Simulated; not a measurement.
What r²SCAN and CCSD(T) cost for CH5BSi

CH5BSi (SMILES [BH][SiH+]C) has 8 atoms, and is taken here with a charge of +1 and with spin multiplicity 2. A run at the CCSD(T)/def2-SVP level (71 basis functions) needed 4.2 s, on 1 thread of an Intel Xeon 6975P-C (Granite Rapids).

Neighbour distances include: Si–C 1.84 Å, B–Si 1.92 Å, Si–H 1.48 Å, C–H 1.10 Å. Single points, computed with an electronic-structure code. Settings: unrestricted. Each one ran with 1 thread of an Intel Xeon 6975P-C (Granite Rapids).

Method   Basis                       Energy (hartree)  Correlation energy (hartree)  Wall time  Notes
MP2      def2-TZVPP (174 functions)  −354.43243        −0.34157                      4.8 s      7 frozen orbitals
CCSD(T)  def2-SVP (71 functions)     −354.24918        −0.33588                      4.2 s      7 frozen orbitals

No cost ratio is given, since the runs differ in settings.

Another geometry was used too. Neighbour distances include: Si–C 1.89 Å, B–Si 1.88 Å, Si–H 1.46 Å, C–H 1.09 Å. Single point, run with an electronic-structure code. Settings: def2-SVP (71 functions); unrestricted; no search from other starts. r²SCAN-D4 took 1.9 s on 1 thread of an Intel Xeon 6975P-C (Granite Rapids). Result: energy −354.85265 hartree.

The CCSD(T)/def2-SVP run was launched with:
    dft run input.yaml --threads 1 --pin off --max-ram 2610MiB --events-out events.jsonl --progress --plain --runs-dir runs

Times are wall-clock times, each measured once on a shared host, where other jobs can slow it. The program was a development build of December 2026, and later builds may differ in speed. Unless noted, its times include a search for a lower state from other starts. Results belong to these settings; their convergence is not shown here.
